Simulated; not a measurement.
Timings for C2HLiSe: HF and r²SCAN

C2HLiSe has 5 atoms, and is taken here as neutral and with spin multiplicity 3, which need not be its ground state. A run at the r²SCAN-D4/def2-SVP level (74 basis functions) needed 20 s, on 2 threads of an AMD EPYC (Zen 3). Every run below took under a minute.

Neighbour distances: Li–Se 2.44 Å, C–C 1.20 Å, Li–C 1.90 Å, C–H 1.06 Å. Single points, computed with an electronic-structure code. Settings: unrestricted. Each one ran with 2 threads of an AMD EPYC (Zen 3).

Method     Basis                    Energy (hartree)  Wall time  Notes
r²SCAN-D4  def2-SVP (74 functions)  −2485.34572       20 s       no search from other starts
HF         STO-3G (34 functions)    −2456.20413       4.5 s

No cost ratio is given, since the runs differ in settings.

The r²SCAN-D4/def2-SVP run was launched with:
    dft run input.yaml --threads 2 --pin off --max-ram 4350MiB --events-out events.jsonl --progress --plain --runs-dir runs

Each time is the wall time of a single run on a host shared with other jobs, which makes it rough. The times of the program are those of a development build of December 2026. Unless noted, its times include a search for a lower state from other starts. Results belong to these settings; their convergence is not shown here.
